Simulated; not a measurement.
# C4H14InN at 9 levels of theory: results, times and hardware

C4H14InN has 20 atoms, and is taken here as neutral and with spin multiplicity 1. A run at the CCSD(T)/def2-SVP level (166 basis functions) finished in 94 s, on 4 threads of an Arm Neoverse V1, building on an earlier run.

Neighbour distances include: In–N 2.42 Å, In–C 2.19 Å, C–N 1.47 Å, N–H 1.02 Å. Single points, computed with an electronic-structure code. Settings: no search from other starts; core potential; started from an earlier run.

| Method | Basis | Energy (hartree) | Correlation energy (hartree) | HOMO–LUMO gap (eV) | Wall time | Hardware | Notes |
| --- | --- | --- | --- | --- | --- | --- | --- |
| BLYP-D4 | def2-TZVP (289 functions) | −405.66888 | – | 4.45 | 4.4 s | 4 threads, Arm Neoverse V2 |  |
| revPBE-D4 | def2-TZVP (289 functions) | −405.83528 | – | 4.62 | 3.7 s | 4 threads, Arm Neoverse V2 |  |
| r²SCAN-D4 | def2-TZVP (289 functions) | −405.75316 | – | 5.43 | 8.0 s | 4 threads, Arm Neoverse V2 |  |
| HSE06-D4 | def2-TZVP (289 functions) | −405.54207 | – | 5.79 | 6.5 s | 4 threads, Arm Neoverse V2 |  |
| PBE0-D4 | def2-TZVP (289 functions) | −405.55814 | – | 6.55 | 9.5 s | 4 threads, Arm Neoverse V2 |  |
| PBE-QIDH | def2-TZVP (289 functions) | −405.30477 | – | – | 12 s | 4 threads, Arm Neoverse V1 | 9 frozen orbitals |
| MP2 | def2-TZVP (289 functions) | −404.56588 | −1.21982 | – | 7.5 s | 4 threads, Arm Neoverse V2 | 9 frozen orbitals |
| RPA@PBE | def2-TZVP (289 functions) | −405.25124 | −1.97283 | – | 14 s | 4 threads, Arm Neoverse V2 | 9 frozen orbitals |
| CCSD(T) | def2-SVP (166 functions) | −404.09312 | −0.98826 | – | 94 s | 4 threads, Arm Neoverse V1 | 9 frozen orbitals |

No ratio to BLYP-D4/def2-TZVP is drawn for the higher levels, because of different hardware or settings or a start from an earlier run.

The CCSD(T)/def2-SVP run was launched with `dft run in.yaml --threads 4 --pin off --events-out ev --progress --plain --max-ram 4787MiB`.

Times are wall-clock times, each measured once on a shared host, where other jobs can slow it. The program was a development build of December 2026, and later builds may differ in speed. The results hold for the settings shown, and need not be converged.
